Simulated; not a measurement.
# WIn31O48: results and run times by method

The system is a supercell of composition WIn31O48 with a charge of −1 per cell. A run at the HSE06 level (80 atoms, 1×1×1 shifted k mesh) needed 88 s, on one NVIDIA H100 GPU and 4 threads of an AMD EPYC 7R13 (Zen 3). Every run below took under five minutes.

Cell: 80 atoms, edges of 10.161 Å, angles of 90°, 13.12 Å³ per atom. Single point with forces, populations and analysis of states, computed with an electronic-structure code. Settings: plane waves to 420 eV with PAW; a 1×1×1 shifted k mesh; spin-polarised; symmetry off. HSE06 took 88 s on one NVIDIA H100 GPU and 4 threads of an AMD EPYC 7R13 (Zen 3). Result: gap 1.56 eV, largest force 0.666 eV/Å, net moment 2.00 μB.

At one k point in this cell, the results of HSE06 may be off. The forces show that the atoms are well away from equilibrium.

Starting cell: 80 atoms, edges of 10.161 Å, angles of 90°, 13.12 Å³ per atom. Its atoms' positions may differ from those above. Relaxation of the atoms, run with an electronic-structure code. Further output: populations and fields on a grid. Settings: plane waves to 420 eV with PAW; a 1×1×1 shifted k mesh; no spin polarisation; symmetry off. PBEsol took 14 s on one NVIDIA H100 GPU and 4 threads of an AMD EPYC 7R13 (Zen 3). Result: gap 0.03 eV.

The HSE06 run was launched with `dft run in.yaml --threads 4 --pin off --max-ram 42750MiB --runs-dir r --events-out ev --progress --plain --backend cuda --devices 0, --max-vram 37GiB`.

Times are wall-clock times, each measured once on a host shared with other jobs, which makes it rough. Other jobs may have used the GPU too. The times of the program are those of a development build of December 2026. With spin, its times can include a search for a lower state. Gaps lie between the cell's highest filled and lowest empty level on the k mesh. The results hold for the settings shown, and need not be converged.
